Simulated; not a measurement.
# The cost of calculations on LiAgF2

The system is a periodic cell of composition LiAgF2. A run at the HSE06 level (4 atoms, 8×8×4 k mesh) took 2.0 min, on 2 threads of an Arm Neoverse V2. Every run below took under five minutes.

Cell: 4 atoms, edges of 2.963, 2.963 and 6.448 Å, angles of 77.2°, 77.2° and 60°, 11.85 Å³ per atom. Single points with forces and stress, computed with an electronic-structure code. Settings: an 8×8×4 k mesh; no spin polarisation.

| Method | Basis | Gap (eV) | Pressure (GPa) | Largest force (eV/Å) | Wall time | Hardware | Notes |
| --- | --- | --- | --- | --- | --- | --- | --- |
| PBE | PAW, 420 eV | 1.85 | 3.8 | 0.099 | 2.2 s | 4 threads, Arm Neoverse N1 |  |
| r²SCAN | PAW, 500 eV | 2.20 | 0.0 | 0.002 | 4.3 s | 2 threads, Arm Neoverse V2 |  |
| HF | PAW, 420 eV | 11.85 | 6.8 | 0.049 | 2.3 min | 2 threads, Arm Neoverse V2 | also bands on a path |
| HSE06 | PAW, 420 eV | 3.31 | 1.9 | 0.119 | 2.0 min | 2 threads, Arm Neoverse V2 | also bands on a path |
| PBE0 | PAW, 420 eV | 4.06 | 1.8 | 0.119 | 1.9 min | 2 threads, Arm Neoverse V2 | also bands on a path |

On like hardware and at like settings, PBE0 took about 0.84 times as long as HF. A ratio under one can come from fewer iterations or a quieter host. From PBE to HSE06 the gap goes from 1.85 to 3.31 eV.

The starting cell is the same as above. Relaxation of cell and atoms, run with an electronic-structure code. Settings: plane waves to 420 eV with PAW; a 6×6×4 k mesh; no spin polarisation. HSE06 took 3.2 min on 2 threads of an Arm Neoverse V2. Result: relaxed volume 12.41 Å³/atom, gap 3.38 eV.

Starting cell: 4 atoms, edges of 3.043, 3.043 and 6.524 Å, angles of 76.9°, 76.9° and 60°, 12.63 Å³ per atom. Relaxations of cell and atoms, run with an electronic-structure code. Settings: an 8×8×4 k mesh; no spin polarisation. Each run used 2 threads of an Arm Neoverse V2.

| Method | Basis | Relaxed volume (Å³/atom) | Gap (eV) | Wall time | Notes |
| --- | --- | --- | --- | --- | --- |
| LDA | PAW, 420 eV | 10.96 | 1.77 | 12 s |  |
| r²SCAN | PAW, 500 eV | 11.85 | 2.20 | 20 s | also fields on a grid |

No ratio is drawn from the two times, since the runs differ in settings.

The HSE06 (single point) run was launched with `dft run input.yaml --threads 2 --pin off --max-ram 2211MiB --backend cpu --events-out ev --progress --plain --runs-dir out`.

Each time is the wall time of a single run on a shared host, where other jobs can slow it. The program was a development build of December 2026, and later builds may differ in speed. Gaps are read on the k mesh, which can miss the band edges. Results belong to these settings; their convergence is not shown here.
